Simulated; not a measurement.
# C3H6FeO3P2 at 3 levels of theory: results, times and hardware

C3H6FeO3P2 has 15 atoms, and is taken here with a charge of −1 and with spin multiplicity 2. A run at the PBE0-D4/def2-TZVPD level (419 basis functions) finished in 2.4 min, on 4 threads of an Arm Neoverse N1.

Neighbour distances: Fe–P 2.17 Å, Fe–C 1.77 Å, C–O 1.16 Å, P–H 1.42 Å. Single points, computed with an electronic-structure code. Settings: def2-TZVPD (419 functions); unrestricted; no search from other starts. Each run used 4 threads of an Arm Neoverse N1.
- PBE-D4 (started from an earlier run): 42 s; energy −2289.43703 hartree
- r²SCAN-D4 (started from an earlier run): 89 s; energy −2290.07415 hartree
- PBE0-D4: 2.4 min; energy −2289.40241 hartree

No ratio to PBE-D4 is drawn for r²SCAN-D4 or PBE0-D4, because of different settings or a start from an earlier run. The highest filled level lies above zero in at least one run, where the extra charge is then held only by the finite basis.

The PBE0-D4 run was launched with `dft run in.yaml --threads 4 --pin off --events-out ev --progress --plain --max-ram 8704MiB`.

Times are wall-clock times, each measured once on a shared host, where other jobs can slow it. The program was a development build of December 2026, and later builds may differ in speed. Results belong to these settings; their convergence is not shown here.
